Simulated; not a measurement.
# What PBE and CCSD(T) cost for CuAsH4

CuAsH4 has 6 atoms, and is taken here with a charge of +1 and with spin multiplicity 2. A run at the CCSD(T)/def2-TZVPP level (168 basis functions) needed 1.8 min, on 4 threads of an Arm Neoverse V1, building on an earlier run. Every run below took under five minutes.

Neighbour distances: Cu–As 2.37 Å, As–H 1.51 Å, Cu–H 1.51 Å. Single points, run with an electronic-structure code. Settings: unrestricted. Each run used 4 threads of an Arm Neoverse V1.
- PBE-D4 (def2-TZVP, 117 functions; no search from other starts; started from an earlier run): 1.4 s; energy −3877.89284 hartree
- r²SCAN-D4 (def2-TZVP, 117 functions; no search from other starts; started from an earlier run): 3.2 s; energy −3878.45549 hartree
- PBE0-D4 (def2-TZVP, 117 functions): 3.7 s; energy −3877.95872 hartree
- CCSD(T) (def2-TZVPP, 168 functions; 18 frozen orbitals; no search from other starts; started from an earlier run): 1.8 min; energy −3875.92989 hartree, correlation energy −0.73219 hartree

No ratio to PBE-D4/def2-TZVP is drawn for r²SCAN-D4/def2-TZVP, PBE0-D4/def2-TZVP or CCSD(T)/def2-TZVPP, because of different settings or a start from an earlier run. The T1 diagnostic reaches 0.085, so coupled cluster is less dependable here than usual.

The CCSD(T)/def2-TZVPP run was launched with `dft run in.yaml --threads 4 --pin off --events-out ev --progress --plain --max-ram 3916MiB`.

Each time is the wall time of a single run on a host shared with other jobs, which makes it rough. The times of the program are those of a development build of December 2026. Unless noted, its times include a search for a lower state from other starts. The results hold for the settings shown, and need not be converged.
